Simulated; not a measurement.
# LiSbO3 at 2 levels of theory: results, times and hardware

The system is a crystal of composition LiSbO3. A run at the r²SCAN level (20 atoms, 4×4×4 k mesh) finished in 61 s, on 1 thread of an Intel Xeon Platinum 8259CL (Cascade Lake). Every run below took under five minutes.

Cell: 20 atoms, space group P2_13, edges of 6.021 Å, angles of 90°, 10.91 Å³ per atom. Single points with forces, stress, populations and field gradients, computed with an electronic-structure code. Settings: a 4×4×4 k mesh; no spin polarisation. Hardware for each run: 1 thread of an Intel Xeon Platinum 8259CL (Cascade Lake).

| Method | Basis | Gap (eV) | Pressure (GPa) | Largest force (eV/Å) | Wall time | Notes |
| --- | --- | --- | --- | --- | --- | --- |
| PBE | PAW, 420 eV | 1.23 | 0.2 | 0.093 | 29 s |  |
| r²SCAN | PAW, 500 eV | 1.70 | −7.2 | 0.297 | 61 s | also fields on a grid |

No ratio is drawn from the two times, since the runs differ in settings.

The r²SCAN run was launched with `dft run input.yaml --threads 1 --pin off --max-ram 2560MiB --backend cpu --events-out ev --progress --plain --runs-dir out`.

Times are wall-clock times, each measured once on a shared host, where other jobs can slow it. The times of the program are those of a development build of December 2026. Gaps are read on the k mesh, which can miss the band edges. The results hold for the settings shown, and need not be converged.
